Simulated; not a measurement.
# Timings for C2H5F2GaO: MP2 and CCSD(T)

C2H5F2GaO has 11 atoms, and is taken here as neutral and with spin multiplicity 1. A run at the CCSD(T)/def2-SVP level (127 basis functions) took 13 s, on 2 threads of an Intel Xeon 6975P-C (Granite Rapids). Every run below took under a minute.

Neighbour distances include: Ga–F 1.75 to 2.11 Å, Ga–O 1.86 Å, C–F 1.52 Å, C–O 1.33 Å. Single points, computed with an electronic-structure code. Each run used 2 threads of an Intel Xeon 6975P-C (Granite Rapids).

| Method | Basis | Energy (hartree) | Correlation energy (hartree) | Wall time | Notes |
| --- | --- | --- | --- | --- | --- |
| MP2 | def2-TZVPP (273 functions) | −2277.17261 | −1.30415 | 6.3 s | 14 frozen orbitals |
| CCSD(T) | def2-SVP (127 functions) | −2276.28541 | −1.09731 | 13 s | 14 frozen orbitals |

No ratio is drawn from the two times, since the runs differ in settings.

The CCSD(T)/def2-SVP run was launched with `dft run input.yaml --threads 2 --pin off --max-ram 6090MiB --events-out events.jsonl --progress --plain --runs-dir runs`.

Each time is the wall time of a single run on a host shared with other jobs, which makes it rough. The program was a development build of December 2026, and later builds may differ in speed. Unless noted, its times include a search for a lower state from other starts. The results hold for the settings shown, and need not be converged.
